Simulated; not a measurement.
# The cost of calculations on CH2GaSb

CH2GaSb has 5 atoms, and is taken here as neutral and with spin multiplicity 1. A run at the CCSD(T)/def2-TZVPP level (157 basis functions) finished in 2.5 min, on 1 thread of an Intel Xeon at 2.5 GHz (Skylake/Cascade Lake).

Neighbour distances include: Ga–Sb 3.23 Å, C–Sb 1.98 Å, Ga–C 2.12 Å, Sb–H 1.92 Å. Single points, run with an electronic-structure code. Each one ran with 1 thread of an Intel Xeon at 2.5 GHz (Skylake/Cascade Lake).
- r²SCAN-D4 (def2-SVP, 82 functions; no search from other starts; core potential): 5.4 s; energy −2204.13015 hartree, HOMO–LUMO gap 2.36 eV
- HF (STO-3G, 52 functions): 26 s; energy −8190.65060 hartree

No ratio is drawn from the two times, since the runs differ in settings. A busy host probably lengthened the run of HF/STO-3G.

Another geometry was used too. Neighbour distances include: Ga–Sb 3.01 Å, C–Sb 2.00 Å, Ga–C 2.03 Å, Sb–H 1.83 Å. Single point, run with an electronic-structure code. Settings: def2-TZVPP (157 functions); core potential. CCSD(T) (14 frozen orbitals) took 2.5 min on 1 thread of an Intel Xeon at 2.5 GHz (Skylake/Cascade Lake). Result: energy −2202.24449 hartree, correlation energy −0.75974 hartree.

The CCSD(T)/def2-TZVPP run was launched with `dft run input.yaml --threads 1 --pin off --max-ram 2610MiB --events-out events.jsonl --progress --plain --runs-dir runs`.

Times are wall-clock times, each measured once on a host shared with other jobs, which makes it rough. The program was a development build of December 2026, and later builds may differ in speed. Unless noted, its times include a search for a lower state from other starts. Results belong to these settings; their convergence is not shown here.
